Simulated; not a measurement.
# Lu2CoGa8 at 2 levels of theory: results, times and hardware

The system is a crystal of composition Lu2CoGa8. A relaxation of cell and atoms at the r²SCAN level (11 atoms, 8×8×4 k mesh) needed 4.1 min, on 4 threads of an Intel Xeon at 2.7 GHz.

Starting cell: 11 atoms, space group P4/mmm, edges of 4.146, 4.146 and 10.872 Å, angles of 90°, 16.99 Å³ per atom. Relaxations of cell and atoms, run with an electronic-structure code. Settings: an 8×8×4 k mesh; no spin polarisation.
- PBE (plane waves to 420 eV with PAW): 2.9 min on 2 threads of an Intel Xeon Platinum 8488C (Sapphire Rapids); relaxed volume 17.63 Å³/atom, no gap
- r²SCAN (plane waves to 500 eV with PAW): 4.1 min on 4 threads of an Intel Xeon at 2.7 GHz; relaxed volume 16.95 Å³/atom, no gap

No cost ratio is given, since the runs differ in hardware and settings.

The r²SCAN run was launched with `dft run input.yaml --threads 4 --pin off --max-ram 10240MiB --backend cpu --events-out ev --progress --plain --runs-dir out`.

Times are wall-clock times, each measured once on a shared host, where other jobs can slow it. The times of the program are those of a development build of December 2026. Results belong to these settings; their convergence is not shown here.
